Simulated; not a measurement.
# C2H4O3Ti at 2 levels of theory: results, times and hardware

C2H4O3Ti has 10 atoms, and is taken here as neutral and with spin multiplicity 3, which need not be its ground state. A run at the PBE0/def2-SVPD level (175 basis functions) needed 92 s, on 2 threads of an Intel Xeon 6975P-C (Granite Rapids). Every run below took under five minutes.

Neighbour distances include: Ti–O 1.77 Å, Ti–C 2.05 Å, C–C 1.22 Å, O–H 0.96 Å. Single point, computed with an electronic-structure code. Settings: def2-SVPD (175 functions); unrestricted. PBE0 took 92 s on 2 threads of an Intel Xeon 6975P-C (Granite Rapids). Result: energy −1152.85641 hartree.

Another geometry was used too. Neighbour distances include: Ti–O 1.78 to 1.79 Å, Ti–C 2.05 Å, C–C 1.23 Å, O–H 0.96 to 0.97 Å. Single point, computed with an electronic-structure code. Settings: def2-SVP (121 functions); unrestricted; no search from other starts. r²SCAN-D4 took 12 s on 2 threads of an Intel Xeon 6975P-C (Granite Rapids). Result: energy −1153.19736 hartree.

The PBE0/def2-SVPD run was launched with `dft run input.yaml --threads 2 --pin off --max-ram 5220MiB --events-out events.jsonl --progress --plain --runs-dir runs`.

Times are wall-clock times, each measured once on a shared host, where other jobs can slow it. The program was a development build of December 2026, and later builds may differ in speed. Unless noted, its times include a search for a lower state from other starts. Results belong to these settings; their convergence is not shown here.
